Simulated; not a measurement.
# Si19H28: results and run times by method

Si19H28 has 47 atoms, and is taken here with a charge of −1 and with spin multiplicity 2. A run at the PBE0-D4/def2-TZVP level (871 basis functions) needed 32 s, on one NVIDIA H100 GPU and 2 threads of an AMD EPYC 7R13 (Zen 3). Every run below took under five minutes.

Neighbour distances: Si–Si 2.35 to 2.36 Å, Si–H 1.50 to 1.51 Å. Single points, run with an electronic-structure code. Settings: def2-TZVP (871 functions); unrestricted; no search from other starts; density fitting. Hardware for each run: one NVIDIA H100 GPU and 2 threads of an AMD EPYC 7R13 (Zen 3).

| Method | Energy (hartree) | Wall time | Notes |
| --- | --- | --- | --- |
| PBE-D4 | −5514.83969 | 19 s | started from an earlier run |
| B97M-V | −5516.22776 | 79 s | started from an earlier run |
| PBE0-D4 | −5515.38061 | 32 s |  |

No ratio to PBE-D4 is drawn for B97M-V or PBE0-D4, because of different settings or a start from an earlier run. The highest filled level lies above zero in at least one run, where the extra charge is then held only by the finite basis.

The PBE0-D4 run was launched with `dft run in.yaml --threads 2 --pin off --events-out ev --progress --plain --max-ram 22528MiB --backend cuda --devices 0, --max-vram 18GiB`.

Each time is the wall time of a single run on a host shared with other jobs, which makes it rough. Other jobs may have used the GPU too. The program was a development build of December 2026, and later builds may differ in speed. The results hold for the settings shown, and need not be converged.
